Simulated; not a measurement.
Timings for BH2SO: PBE, CCSD(T) and more

BH2SO has 5 atoms, and is taken here with a charge of −1 and with spin multiplicity 1. A run at the CCSD(T)/def2-TZVPPD level (162 basis functions) finished in 21 s, on 2 threads of an Arm Neoverse V1. Every run below took under a minute.

Neighbour distances: B–S 1.76 Å, B–O 1.40 Å, O–H 0.97 Å, B–H 1.22 Å. Single points, computed with an electronic-structure code. Settings: def2-TZVPPD (162 functions). Each one ran with 2 threads of an Arm Neoverse V1.

Method     Energy (hartree)  Correlation energy (hartree)  HOMO–LUMO gap (eV)  Wall time  Notes
PBE-D4     −499.36465        –                             –                   1.5 s
r²SCAN-D4  −499.57270        –                             –                   3.3 s
B3LYP-D4   −499.68507        –                             –                   2.2 s
PBE0-D4    −499.39922        –                             4.35                2.1 s
ωB97M-V    −499.59715        –                             –                   7.0 s
CCSD(T)    −498.98555        −0.58034                      –                   21 s       7 frozen orbitals

At the same numerical settings on the same kind of machine, r²SCAN-D4 took about 2.2 times as long as PBE-D4, ωB97M-V about 4.7 times and CCSD(T) about 14 times.

The CCSD(T) run was launched with:
    dft run in.yaml --threads 2 --pin off --events-out ev --progress --plain --max-ram 4352MiB

Each time is the wall time of a single run on a shared host, where other jobs can slow it. The program was a development build of December 2026, and later builds may differ in speed. Unless noted, its times include a search for a lower state from other starts. The results hold for the settings shown, and need not be converged.
